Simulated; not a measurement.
# Timings for C2H3AlF2: HF and B3LYP

C2H3AlF2 has 8 atoms, and is taken here with a charge of +1 and with spin multiplicity 2. A run at the B3LYP/6-31G* level (85 basis functions) needed 24 s, on 1 thread of an Arm Neoverse V1. Every run below took under a minute.

Neighbour distances include: Al–C 1.95 Å, C–F 1.33 to 1.35 Å, C–C 1.33 Å, Al–H 1.58 Å. Single points, computed with an electronic-structure code. Settings: unrestricted. Hardware for each run: 1 thread of an Arm Neoverse V1.

| Method | Basis | Energy (hartree) | Wall time |
| --- | --- | --- | --- |
| HF | 3-21G (55 functions) | −515.04795 | 3.6 s |
| B3LYP | 6-31G* (85 functions) | −519.71393 | 24 s |

No ratio is drawn from the two times, since the runs differ in settings.

The B3LYP/6-31G* run was launched with `dft run job.yaml --threads 1 --pin off --max-ram 2610MiB --events-out events.jsonl --progress --plain --runs-dir runs`.

Each time is the wall time of a single run on a shared host, where other jobs can slow it. The times of the program are those of a development build of December 2026. Unless noted, its times include a search for a lower state from other starts. The results hold for the settings shown, and need not be converged.
